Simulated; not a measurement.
# AlF3 at 2 levels of theory: results, times and hardware

The system is a crystal of composition AlF3. A relaxation of cell and atoms at the r²SCAN level (8 atoms, 6×6×6 k mesh) needed 57 s, on 1 thread of an Intel Xeon Platinum 8375C (Ice Lake). Every run below took under a minute.

Starting cell: 8 atoms, space group R-3c, edges of 5.107 Å, angles of 58.6°, 11.40 Å³ per atom. Relaxations of cell and atoms, computed with an electronic-structure code. Settings: a 6×6×6 k mesh; no spin polarisation.

| Method | Basis | Relaxed volume (Å³/atom) | Gap (eV) | Wall time | Hardware |
| --- | --- | --- | --- | --- | --- |
| PBE | PAW, 420 eV | 11.65 | 7.56 | 40 s | 1 thread, Arm Neoverse V2 |
| r²SCAN | PAW, 500 eV | 10.71 | 9.10 | 57 s | 1 thread, Intel Xeon Platinum 8375C (Ice Lake) |

No ratio is drawn from the two times, since the runs differ in hardware and settings.

The r²SCAN run was launched with `dft run input.yaml --threads 1 --pin off --max-ram 2560MiB --backend cpu --events-out ev --progress --plain --runs-dir out`.

Times are wall-clock times, each measured once on a shared host, where other jobs can slow it. The times of the program are those of a development build of December 2026. Gaps are read on the k mesh, which can miss the band edges. The results hold for the settings shown, and need not be converged.
